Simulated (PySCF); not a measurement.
# How long does PBE0 take for C5H8FN?

C5H8FN (SMILES C=CC(F)C=NC) has 15 atoms, and is taken here as neutral and with spin multiplicity 1. An NMR calculation at the PBE0/pcSseg-1 level (159 basis functions) needed 25 s in PySCF, on 1 thread of an Arm Neoverse N1. Every run below took under a minute.

Neighbour distances: C–F 1.38 Å, C–N 1.25 to 1.43 Å, C–C 1.32 to 1.52 Å, C–H 1.08 to 1.10 Å. NMR calculations, computed with PySCF 2.14.0 (with in-house routines). Settings: pcSseg-1 (159 functions); density fitting. Each one ran with 1 thread of an Arm Neoverse N1.
- OPBE (continuum solvent, tetrahydrofuran; also field gradients and a triplet excitation): 28 s; mean C shielding 79.6 ppm, mean H shielding 26.21 ppm, HOMO–LUMO gap 4.19 eV
- PBE0: 25 s; mean C shielding 74.9 ppm, mean H shielding 26.43 ppm, HOMO–LUMO gap 6.51 eV

No cost ratio is given, since the runs differ in settings.

Times are wall-clock times, each measured once on a shared host, where other jobs can slow it. The results hold for the settings shown, and need not be converged.
